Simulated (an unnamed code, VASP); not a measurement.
The cost of calculations on GaAlN2

The system is a crystal of composition GaAlN2. A run at the HSE06 level (8 atoms, 6×6×4 k mesh) took 3.4 min in the unnamed code, on 4 threads of an Arm Neoverse V1.

Cell: 8 atoms, space group Cm, edges of 5.982, 5.982 and 5.441 Å, angles of 117.1°, 117.1° and 30.5°, 10.89 Å³ per atom. Single points with forces, stress and bands on a path, run with the unnamed code. Settings: no spin polarisation. Hardware for each run: 4 threads of an Arm Neoverse V1.

Method  Basis        k mesh  Gap (eV)  Pressure (GPa)  Largest force (eV/Å)  Wall time
PBE     PAW, 420 eV  8×8×6   2.97      5.4             0.094                 13 s
r²SCAN  PAW, 500 eV  8×8×6   3.47      0.0             0.001                 20 s
HSE06   PAW, 420 eV  6×6×4   4.28      −0.3            0.049                 3.4 min
PBE0    PAW, 420 eV  6×6×4   4.98      −0.5            0.049                 3.3 min

No ratio to PBE is drawn for r²SCAN, HSE06 or PBE0, since the runs differ in settings.

Starting cell: 8 atoms, space group Cm, edges of 3.140, 5.438 and 5.438 Å, angles of 99.6°, 90° and 106.8°, 10.94 Å³ per atom. Relaxations of cell and atoms, run with VASP 6.6.1. Settings: a 6×6×4 k mesh; no spin polarisation.

Method  Basis                      Relaxed volume (Å³/atom)  Gap (eV)
LDA     PAW (Al, Ga_d, N), 600 eV  10.67                     3.03
r²SCAN  PAW (Al, Ga_d, N), 660 eV  10.90                     3.35

The HSE06 run was launched with:
    dft run input.yaml --threads 4 --pin off --max-ram 6451MiB --backend cpu --events-out ev --progress --plain --runs-dir out

Each time is the wall time of a single run on a host shared with other jobs, which makes it rough. The unnamed code was a development build of December 2026, and later builds may differ in speed. Gaps are read on the k mesh, which can miss the band edges. Results belong to these settings; their convergence is not shown here.
